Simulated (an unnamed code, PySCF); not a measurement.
# How long does CCSD(T) take for C4H4BCl3?

C4H4BCl3 (SMILES ClB(Cl)C12CC1C2Cl) has 12 atoms, and is taken here as neutral and with spin multiplicity 1. A run at the CCSD(T)/def2-SVP level (144 basis functions) finished in 29 s in the unnamed code, on 4 threads of an Arm Neoverse V1.

Neighbour distances include: C–Cl 1.75 Å, B–Cl 1.72 to 1.73 Å, C–C 1.48 to 1.52 Å, B–C 1.52 Å. NMR calculations, run with PySCF 2.14.0 (with in-house routines). Settings: density fitting. Hardware for each run: 1 thread of an Arm Neoverse N1.

| Method | Basis | Mean C shielding (ppm) | Mean H shielding (ppm) | HOMO–LUMO gap (eV) | Notes |
| --- | --- | --- | --- | --- | --- |
| BLYP | 6-31G* (132 functions) | 153.0 | 30.50 | 4.55 |  |
| PBE0 | pcSseg-1 (177 functions) | 151.7 | 29.67 | 6.62 | also field gradients and fields on a grid |

Another geometry was used too. Neighbour distances include: C–Cl 1.80 Å, B–Cl 1.76 Å, C–C 1.47 to 1.54 Å, B–C 1.53 Å. Single points, computed with the unnamed code. Hardware for each run: 4 threads of an Arm Neoverse V1.

| Method | Basis | Energy (hartree) | Correlation energy (hartree) | Wall time | Notes |
| --- | --- | --- | --- | --- | --- |
| MP2 | def2-TZVPP (337 functions) | −1558.41225 | −1.31246 | 11 s | 20 frozen orbitals |
| CCSD(T) | def2-SVP (144 functions) | −1557.55536 | −1.11693 | 29 s | 20 frozen orbitals |

No cost ratio is given, since the runs differ in settings.

Another geometry was used too. Neighbour distances include: C–Cl 1.77 Å, B–Cl 1.72 to 1.73 Å, C–C 1.48 to 1.52 Å, B–C 1.52 Å. Single point, computed with the unnamed code. Settings: def2-SVP (144 functions); no search from other starts. r²SCAN-D4 took 2.5 s on 4 threads of an Arm Neoverse V1. Result: energy −1559.55907 hartree.

The CCSD(T)/def2-SVP run was launched with `dft run input.yaml --threads 4 --pin off --max-ram 7830MiB --events-out events.jsonl --progress --plain --runs-dir runs`.

Each time is the wall time of a single run on a shared host, where other jobs can slow it. The times of the unnamed code are those of a development build of December 2026. Unless noted, its times include a search for a lower state from other starts. Results belong to these settings; their convergence is not shown here.
